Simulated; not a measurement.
# How long does CCSD(T) take for C3H3BBe?

C3H3BBe has 8 atoms, and is taken here as neutral and with spin multiplicity 1. A run at the CCSD(T)/def2-TZVP level (161 basis functions) took 53 s, on 2 threads of an Intel Xeon at 2.5 GHz (Skylake/Cascade Lake). Every run below took under a minute.

Neighbour distances include: C–C 1.35 Å, B–C 1.38 to 1.54 Å, Be–C 1.72 to 1.73 Å, Be–B 1.90 Å. Single points, computed with an electronic-structure code. Each run used 2 threads of an Intel Xeon at 2.5 GHz (Skylake/Cascade Lake).

| Method | Basis | Energy (hartree) | HOMO–LUMO gap (eV) | Wall time | Notes |
| --- | --- | --- | --- | --- | --- |
| r²SCAN-D4 | def2-SVP (80 functions) | −155.38588 | 2.63 | 2.7 s | no search from other starts |
| HF | STO-3G (28 functions) | −152.60923 | – | 0.39 s |  |

No cost ratio is given, since the runs differ in settings.

Another geometry was used too. Neighbour distances include: C–C 1.36 Å, B–C 1.37 to 1.56 Å, Be–C 1.70 to 1.71 Å, Be–B 1.91 Å. Single point, computed with an electronic-structure code. Settings: def2-TZVP (161 functions). CCSD(T) (4 frozen orbitals) took 53 s on 2 threads of an Intel Xeon at 2.5 GHz (Skylake/Cascade Lake). Result: energy −155.29366 hartree, correlation energy −0.68728 hartree.

The CCSD(T)/def2-TZVP run was launched with `dft run input.yaml --threads 2 --pin off --max-ram 4350MiB --events-out events.jsonl --progress --plain --runs-dir runs`.

Each time is the wall time of a single run on a shared host, where other jobs can slow it. The times of the program are those of a development build of December 2026. Unless noted, its times include a search for a lower state from other starts. The results hold for the settings shown, and need not be converged.
